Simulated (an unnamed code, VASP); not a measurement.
How long does r²SCAN take for KOs2?

The system is a crystal of composition KOs2. A run at the r²SCAN level (6 atoms, 6×6×6 k mesh) finished in 8.2 min in VASP, with 1 MPI rank on an Intel Xeon Platinum 8481C (Sapphire Rapids).

Starting cell: 6 atoms, space group Fd-3m, edges of 6.224 Å, angles of 60°, 28.41 Å³ per atom. Relaxation of cell and atoms, computed with the unnamed code. Settings: plane waves to 420 eV with PAW; a 4×4×4 k mesh; no spin polarisation; PBE. Result: relaxed volume 138.28 Å³/atom, no gap.

Another cell: 6 atoms, space group Fd-3m, edges of 5.658 Å, angles of 60°, 21.35 Å³ per atom. Single point, computed with VASP 6.6.1. Settings: plane waves to 660 eV with PAW (K_sv, Os); a 6×6×6 k mesh; no spin polarisation. r²SCAN took 8.2 min with 1 MPI rank on an Intel Xeon Platinum 8481C (Sapphire Rapids). Result: no gap, pressure −15.4 GPa.

The time of r²SCAN includes a first step with PBE, which took 2.2 min.

Each step of the r²SCAN run was launched with:
    mpirun -np 1 vasp_std > vasp.out

Each time is the wall time of a single run on a shared host, where other jobs can slow it. The unnamed code was a development build of December 2026. Results belong to these settings; their convergence is not shown here.
